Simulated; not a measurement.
# SbH at 13 levels of theory: results, times and hardware

SbH has 2 atoms, and is taken here with a charge of +1 and with spin multiplicity 6, which need not be its ground state. A run at the full CI/def2-TZVP level (56 basis functions) took 32 s, on 1 thread of an Arm Neoverse V2. Every run below took under a minute.

Neighbour distances: Sb–H 1.87 Å. The geometry need not be a minimum. Single points, run with an electronic-structure code. Settings: core potential.

| Method | Basis | Energy (hartree) | Correlation energy (hartree) | Wall time | Hardware | Notes |
| --- | --- | --- | --- | --- | --- | --- |
| PBE | def2-TZVPP (64 functions) | −240.03206 | – | 0.96 s | 1 thread, Arm Neoverse V1 | unrestricted |
| r²SCAN | def2-TZVPP (64 functions) | −240.15435 | – | 2.2 s | 1 thread, Arm Neoverse V1 | unrestricted; also forces |
| HF | def2-TZVPP (64 functions) | −239.19670 | – | 0.84 s | 1 thread, Arm Neoverse V1 | unrestricted |
| B3LYP | def2-TZVPP (64 functions) | −240.11384 | – | 1.3 s | 1 thread, Arm Neoverse V1 | unrestricted |
| HSE06 | def2-TZVPP (64 functions) | −240.06155 | – | 1.3 s | 1 thread, Arm Neoverse V1 | unrestricted |
| r²SCANh | def2-TZVPP (64 functions) | −240.14641 | – | 2.1 s | 1 thread, Arm Neoverse V1 | unrestricted |
| B2PLYP | def2-TZVPP (64 functions) | −239.77635 | – | 1.7 s | 1 thread, Arm Neoverse V1 | 9 frozen orbitals; unrestricted |
| MP2 | def2-SVP (31 functions) | −239.21638 | −0.03202 | 0.15 s | 1 thread, Arm Neoverse V1 | 4 frozen orbitals; restricted open-shell; density fitting |
| RPA@PBE | def2-TZVPP (64 functions) | −239.27456 | −0.08707 | 1.4 s | 1 thread, Arm Neoverse V1 | 9 frozen orbitals; unrestricted |
| CCSD(T) | def2-TZVPP (64 functions) | −239.22181 | −0.02511 | 3.9 s | 1 thread, Arm Neoverse V1 | 9 frozen orbitals; unrestricted; also forces |
| CCSDT | def2-TZVPP (64 functions) | −239.21854 | −0.02545 | 7.5 s | 1 thread, Arm Neoverse V1 | 9 frozen orbitals; restricted open-shell |
| CCSDT(Q) | def2-TZVPP (64 functions) | −239.22190 | −0.02520 | 11 s | 1 thread, Arm Neoverse V1 | 9 frozen orbitals; unrestricted |
| full CI | def2-TZVP (56 functions) | −239.21733 | – | 32 s | 1 thread, Arm Neoverse V2 | 9 frozen orbitals; restricted open-shell |
| full CI | def2-TZVP (56 functions) | −239.21733 | – | 15 s | 1 × NVIDIA H100 + 1 thread, AMD EPYC 7R13 (Zen 3) | 9 frozen orbitals; restricted open-shell |

No ratio to PBE/def2-TZVPP is drawn for the higher levels, because of different hardware or settings or searches for a lower state.

The full CI/def2-TZVP (CPU) run was launched with `dft run in.yaml --threads 1 --pin off --events-out ev --progress --plain --max-ram 1843MiB`.

Times are wall-clock times, each measured once on a host shared with other jobs, which makes it rough. Other jobs may have used the GPU too. The times of the program are those of a development build of December 2026. Unless noted, its times include a search for a lower state from other starts. The results hold for the settings shown, and need not be converged.
